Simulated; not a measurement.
# ScCu2: results and run times by method

The system is a crystal of composition ScCu2. A relaxation of cell and atoms at the r²SCAN level (3 atoms, 16×16×16 k mesh) finished in 3.2 min, on 2 threads of an Arm Neoverse N1. Every run below took under five minutes.

Starting cell: 3 atoms, space group I4/mmm, edges of 4.764 Å, angles of 139.8°, 139.8° and 58.2°, 14.89 Å³ per atom. Relaxations of cell and atoms, run with an electronic-structure code. Settings: no spin polarisation.
- LDA (plane waves to 420 eV with PAW; 17×17×17 mesh): 84 s on 2 threads of an Intel Xeon Platinum 8259CL (Cascade Lake); relaxed volume 13.96 Å³/atom, no gap
- PBE (plane waves to 420 eV with PAW; 20×20×20 mesh): 1.8 min on 1 thread of an Intel Xeon Platinum 8488C (Sapphire Rapids); relaxed volume 15.27 Å³/atom, no gap
- r²SCAN (plane waves to 500 eV with PAW; 16×16×16 mesh): 3.2 min on 2 threads of an Arm Neoverse N1; relaxed volume 14.83 Å³/atom, no gap

No ratio to PBE is drawn for r²SCAN, since the runs differ in hardware and settings.

The r²SCAN run was launched with `dft run input.yaml --threads 2 --pin off --max-ram 5120MiB --backend cpu --events-out ev --progress --plain --runs-dir out`.

Each time is the wall time of a single run on a host shared with other jobs, which makes it rough. The times of the program are those of a development build of December 2026. The results hold for the settings shown, and need not be converged.
